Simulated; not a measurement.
# The cost of calculations on ScAl3N3

The system is a crystal of composition ScAl3N3. A run at the r²SCAN level (7 atoms, 10×10×10 k mesh) needed 50 s, on 1 thread of an Arm Neoverse V1. Every run below took under a minute.

Starting cell: 7 atoms, space group I4mm, edges of 5.099 Å, angles of 113.5°, 113.5° and 101.7°, 14.38 Å³ per atom. Relaxation of cell and atoms, run with an electronic-structure code. Settings: plane waves to 420 eV with PAW; a 4×4×4 k mesh; no spin polarisation. PBE took 49 s on 1 thread of an Arm Neoverse V1. Result: relaxed volume 10.67 Å³/atom, no gap.

Another cell: 7 atoms, space group I4mm, edges of 5.024 Å, angles of 128.8°, 128.8° and 75.4°, 10.72 Å³ per atom. Single point with forces and stress, run with an electronic-structure code. Settings: plane waves to 500 eV with PAW; a 10×10×10 k mesh; no spin polarisation. r²SCAN took 50 s on 1 thread of an Arm Neoverse V1. Result: no gap, pressure −3.9 GPa, largest force 0.144 eV/Å.

The r²SCAN run was launched with `dft run input.yaml --threads 1 --pin off --max-ram 2560MiB --backend cpu --events-out ev --progress --plain --runs-dir out`.

Times are wall-clock times, each measured once on a host shared with other jobs, which makes it rough. The program was a development build of December 2026, and later builds may differ in speed. Results belong to these settings; their convergence is not shown here.
